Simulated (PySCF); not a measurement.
# Timings for C6H11NO: OLYP and PBE0

C6H11NO (SMILES C=CC(C)CNC=O) has 19 atoms, and is taken here as neutral and with spin multiplicity 1. An NMR calculation at the PBE0/pcSseg-1 level (191 basis functions) finished in 28 s in PySCF, on 1 thread of an Arm Neoverse V1. Every run below took under a minute.

Neighbour distances include: C–O 1.21 Å, C–N 1.34 to 1.44 Å, C–C 1.32 to 1.54 Å, N–H 1.01 Å. NMR calculations, run with PySCF 2.14.0 (with in-house routines). Settings: density fitting. Hardware for each run: 1 thread of an Arm Neoverse V1.

| Method | Basis | Mean C shielding (ppm) | Mean H shielding (ppm) | HOMO–LUMO gap (eV) | Wall time | Notes |
| --- | --- | --- | --- | --- | --- | --- |
| OLYP | 6-31G-J (140 functions) | 102.2 | 29.02 | 5.45 | 17 s | continuum solvent, acetonitrile |
| PBE0 | pcSseg-1 (191 functions) | 95.9 | 27.92 | 7.33 | 28 s | also field gradients |

No ratio is drawn from the two times, since the runs differ in settings.

Each time is the wall time of a single run on a shared host, where other jobs can slow it. Results belong to these settings; their convergence is not shown here.
